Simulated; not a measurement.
The cost of calculations on B2SiHCl

B2SiHCl has 5 atoms, and is taken here as neutral and with spin multiplicity 1. A run at the PBE0/def2-TZVPD level (172 basis functions) needed 1.8 s, on 1 thread of an Intel Xeon 6975P-C (Granite Rapids).

Neighbour distances: B–Cl 1.68 Å, B–Si 1.90 Å, B–B 1.50 Å, B–H 1.18 Å. Single points, run with an electronic-structure code. Each run used 1 thread of an Intel Xeon Platinum 8488C (Sapphire Rapids).

Method     Basis                    Energy (hartree)  Wall time  Notes
r²SCAN-D4  def2-SVP (69 functions)  −799.54081        1.2 s      no search from other starts
HF         STO-3G (29 functions)    −789.35982        0.28 s

No ratio is drawn from the two times, since the runs differ in settings.

Another geometry was used too. Neighbour distances: B–Cl 1.64 Å, B–Si 1.95 Å, B–B 1.60 Å, B–H 1.22 Å. Single point, computed with an electronic-structure code. Settings: def2-TZVPD (172 functions); no search from other starts. PBE0 took 1.8 s on 1 thread of an Intel Xeon 6975P-C (Granite Rapids). Result: energy −799.58563 hartree.

The PBE0/def2-TZVPD run was launched with:
    dft run input.yaml --threads 1 --pin off --max-ram 2610MiB --events-out events.jsonl --progress --plain --runs-dir runs

Each time is the wall time of a single run on a host shared with other jobs, which makes it rough. The program was a development build of December 2026, and later builds may differ in speed. Unless noted, its times include a search for a lower state from other starts. Results belong to these settings; their convergence is not shown here.
